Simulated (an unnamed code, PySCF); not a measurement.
# How long does PBE0 take for C4H8O2?

C4H8O2 (SMILES CCOC1CO1) has 14 atoms, and is taken here as neutral and with spin multiplicity 1. An NMR calculation at the PBE0/pcSseg-1 level (142 basis functions) needed 23 s in PySCF, on 1 thread of an Arm Neoverse N1.

Neighbour distances: C–O 1.37 to 1.42 Å, C–C 1.46 to 1.52 Å, C–H 1.08 to 1.10 Å. NMR calculations with field gradients, run with PySCF 2.14.0 (with in-house routines). Settings: density fitting.

| Method | Basis | Mean C shielding (ppm) | Mean H shielding (ppm) | HOMO–LUMO gap (eV) | Wall time | Hardware |
| --- | --- | --- | --- | --- | --- | --- |
| OPBE | aug-pcSseg-1 (228 functions) | 134.7 | 28.93 | 5.74 | 92 s | 1 thread, Intel Xeon at 2.7 GHz |
| PBE0 | pcSseg-1 (142 functions) | 134.2 | 29.11 | 9.57 | 23 s | 1 thread, Arm Neoverse N1 |

No cost ratio is given, since the runs differ in hardware and settings.

Another geometry was used too. Neighbour distances: C–O 1.37 to 1.43 Å, C–C 1.46 to 1.52 Å, C–H 1.08 to 1.10 Å. Single point, computed with the unnamed code. Settings: def2-SVP (124 functions); no search from other starts. r²SCAN-D4 result: energy −307.22759 hartree.

The r²SCAN-D4/def2-SVP run was launched with `dft run input.yaml --threads 4 --pin off --max-ram 8700MiB --events-out events.jsonl --progress --plain --runs-dir runs`.

Times are wall-clock times, each measured once on a shared host, where other jobs can slow it. The results hold for the settings shown, and need not be converged.
